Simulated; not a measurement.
# C5H8N2O at 2 levels of theory: results, times and hardware

C5H8N2O (SMILES Cn1ccc(CO)n1) has 16 atoms, and is taken here as neutral and with spin multiplicity 1. A run at the r²SCAN-D4/def2-SVP level (152 basis functions) finished in 1.7 s, on 4 threads of an Arm Neoverse V2.

Neighbour distances include: C–O 1.41 Å, N–N 1.33 Å, C–N 1.32 to 1.43 Å, C–C 1.38 to 1.49 Å. Single points, computed with an electronic-structure code. Hardware for each run: 4 threads of an Arm Neoverse V2.

| Method | Basis | Energy (hartree) | Wall time | Notes |
| --- | --- | --- | --- | --- |
| r²SCAN-D4 | def2-SVP (152 functions) | −379.55341 | 1.7 s | no search from other starts |
| HF | STO-3G (48 functions) | −372.96350 | 0.18 s |  |

No ratio is drawn from the two times, since the runs differ in settings.

The r²SCAN-D4/def2-SVP run was launched with `dft run input.yaml --threads 4 --pin off --max-ram 7830MiB --events-out events.jsonl --progress --plain --runs-dir runs`.

Times are wall-clock times, each measured once on a host shared with other jobs, which makes it rough. The times of the program are those of a development build of December 2026. Unless noted, its times include a search for a lower state from other starts. The results hold for the settings shown, and need not be converged.
